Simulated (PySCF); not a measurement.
# C7H6ClF at 3 levels of theory: results, times and hardware

C7H6ClF (SMILES FC1(Cl)CC12C=CC=C2) has 15 atoms, and is taken here as neutral and with spin multiplicity 1. An NMR calculation at the PBE0/pcSseg-1 level (190 basis functions) finished in 49 s in PySCF, on 1 thread of an Intel Xeon at 2.7 GHz. Every run below took under a minute.

Neighbour distances: C–Cl 1.75 Å, C–F 1.35 Å, C–C 1.34 to 1.53 Å, C–H 1.07 to 1.08 Å. NMR calculations, run with PySCF 2.14.0 (with in-house routines). Settings: density fitting.
- KT2 (pcSseg-1, 190 functions): 42 s on 1 thread of an Intel Xeon Platinum 8488C (Sapphire Rapids); mean C shielding 82.1 ppm, mean H shielding 26.54 ppm, HOMO–LUMO gap 3.47 eV
- BHandHLYP (6-31G*, 142 functions): 19 s on 1 thread of an Intel Xeon Platinum 8488C (Sapphire Rapids); mean C shielding 97.7 ppm, mean H shielding 27.75 ppm, HOMO–LUMO gap 7.48 eV
- PBE0 (pcSseg-1, 190 functions; also field gradients): 49 s on 1 thread of an Intel Xeon at 2.7 GHz; mean C shielding 77.9 ppm, mean H shielding 26.54 ppm, HOMO–LUMO gap 5.44 eV

No ratio to KT2/pcSseg-1 is drawn for BHandHLYP/6-31G* or PBE0/pcSseg-1, since the runs differ in hardware or settings.

Each time is the wall time of a single run on a host shared with other jobs, which makes it rough. Results belong to these settings; their convergence is not shown here.
